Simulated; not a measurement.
# CH5BO at 4 levels of theory: results, times and hardware

CH5BO (SMILES C[B][OH2+]) has 8 atoms, and is taken here with a charge of +1 and with spin multiplicity 2. A run at the CCSD(T)/def2-SVP level (67 basis functions) finished in 6.3 s, on 1 thread of an Intel Xeon 6975P-C (Granite Rapids). Every run below took under ten seconds.

Neighbour distances: B–O 1.47 Å, B–C 1.52 Å, O–H 0.98 to 0.99 Å, C–H 1.10 Å. Single points, run with an electronic-structure code. Settings: unrestricted. Each run used 1 thread of an Intel Xeon 6975P-C (Granite Rapids).
- PBE0 (def2-TZVPD, 159 functions; also forces): 7.2 s; energy −140.73500 hartree
- MP2 (def2-TZVPP, 163 functions; 3 frozen orbitals): 3.6 s; energy −140.56967 hartree, correlation energy −0.48391 hartree
- CCSD(T) (def2-SVP, 67 functions; 3 frozen orbitals): 6.3 s; energy −140.35236 hartree, correlation energy −0.43175 hartree

No ratio to PBE0/def2-TZVPD is drawn for MP2/def2-TZVPP or CCSD(T)/def2-SVP, since the runs differ in settings.

Another geometry was used too. Neighbour distances: B–O 1.38 Å, B–C 1.54 Å, O–H 0.97 to 0.99 Å, C–H 1.09 Å. Single point, run with an electronic-structure code. Settings: def2-SVP (67 functions); unrestricted; no search from other starts. r²SCAN-D4 took 1.2 s on 1 thread of an Intel Xeon 6975P-C (Granite Rapids). Result: energy −140.65726 hartree.

The CCSD(T)/def2-SVP run was launched with `dft run input.yaml --threads 1 --pin off --max-ram 2610MiB --events-out events.jsonl --progress --plain --runs-dir runs`.

Each time is the wall time of a single run on a shared host, where other jobs can slow it. The times of the program are those of a development build of December 2026. Unless noted, its times include a search for a lower state from other starts. The results hold for the settings shown, and need not be converged.
